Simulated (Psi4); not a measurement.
# What r²SCAN and B3LYP cost for C3H2F

C3H2F (SMILES Fc1c[cH+]1) has 6 atoms, and is taken here with a charge of +1 and with spin multiplicity 3, which need not be its ground state. A run at the B3LYP/aug-cc-pVDZ level (110 basis functions) finished in 49 s in Psi4, on 1 thread of an Intel Xeon 6975P-C (Granite Rapids). Every run below took under five minutes.

Neighbour distances: C–F 1.25 Å, C–C 1.38 Å, C–H 1.08 Å. Single points, run with Psi4 1.11. Settings: aug-cc-pVDZ (110 functions); unrestricted. Hardware for each run: 1 thread of an Intel Xeon 6975P-C (Granite Rapids).
- r²SCAN (also forces): 2.8 min; energy −214.64161 hartree
- B3LYP (also forces): 49 s; energy −214.74068 hartree
- M06-2X: 64 s; energy −214.65600 hartree
- PBE0: 38 s; energy −214.51236 hartree

No ratio to r²SCAN is drawn for B3LYP, M06-2X or PBE0, since the runs differ in settings.

The B3LYP run was launched with `python calc.py`.

Times are wall-clock times, each measured once on a host shared with other jobs, which makes it rough. Results belong to these settings; their convergence is not shown here.
